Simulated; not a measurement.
# CH9NOSi2 at 2 levels of theory: results, times and hardware

CH9NOSi2 has 14 atoms, and is taken here with a charge of +1 and with spin multiplicity 2. A run at the PBE0-DH/aug-pcseg-2 level (445 basis functions) finished in 3.0 min, on 4 threads of an Intel Xeon Platinum 8488C (Sapphire Rapids).

Neighbour distances include: Si–Si 2.34 Å, Si–O 1.65 Å, Si–N 1.87 Å, Si–C 1.89 Å. The geometry need not be a minimum. Single point, run with an electronic-structure code. Settings: aug-cc-pVTZ (445 functions); unrestricted. LDA took 17 s on 4 threads of an Intel Xeon Platinum 8488C (Sapphire Rapids). Result: energy −748.57843 hartree.

Another geometry was used too. Neighbour distances include: Si–Si 2.31 Å, Si–O 1.67 Å, Si–N 1.95 Å, Si–C 2.14 Å. The geometry need not be a minimum. Single point with forces, computed with an electronic-structure code. Settings: aug-pcseg-2 (445 functions); unrestricted. PBE0-DH (13 frozen orbitals) took 3.0 min on 4 threads of an Intel Xeon Platinum 8488C (Sapphire Rapids). Result: energy −751.56505 hartree.

The PBE0-DH/aug-pcseg-2 run was launched with `dft run in.yaml --threads 4 --pin off --events-out ev --progress --plain --max-ram 10444MiB`.

Each time is the wall time of a single run on a host shared with other jobs, which makes it rough. The times of the program are those of a development build of December 2026. Unless noted, its times include a search for a lower state from other starts. Results belong to these settings; their convergence is not shown here.
